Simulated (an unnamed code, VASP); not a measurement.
# LiCaBr3 at 2 levels of theory: results, times and hardware

The system is a crystal of composition LiCaBr3. A relaxation of cell and atoms at the r²SCAN+rVV10 level (10 atoms, 6×6×2 k mesh) took 88 s in the unnamed code, on 4 threads of an Arm Neoverse V1.

Starting cell: 10 atoms, space group Cmcm, edges of 6.778, 6.778 and 10.400 Å, angles of 90°, 90° and 146°, 26.70 Å³ per atom. Relaxation of cell and atoms, run with the unnamed code. Settings: plane waves to 500 eV with PAW; a 6×6×2 k mesh; no spin polarisation. r²SCAN+rVV10 took 88 s on 4 threads of an Arm Neoverse V1. Result: relaxed volume 27.12 Å³/atom, gap 4.78 eV.

The cell is the same as at the start above. Single point with forces and stress, run with VASP 6.6.1. Settings: plane waves to 750 eV with PAW (Br, Ca_sv, Li_sv); a 6×6×2 k mesh; no spin polarisation; PBEsol. Result: gap 4.14 eV, pressure 0.1 GPa, largest force 0.018 eV/Å.

The r²SCAN+rVV10 run was launched with `dft run input.yaml --threads 4 --pin off --max-ram 4608MiB --backend cpu --events-out ev --progress --plain --runs-dir out`.

Each time is the wall time of a single run on a host shared with other jobs, which makes it rough. The times of the unnamed code are those of a development build of December 2026. Gaps are read on the k mesh, which can miss the band edges. The results hold for the settings shown, and need not be converged.
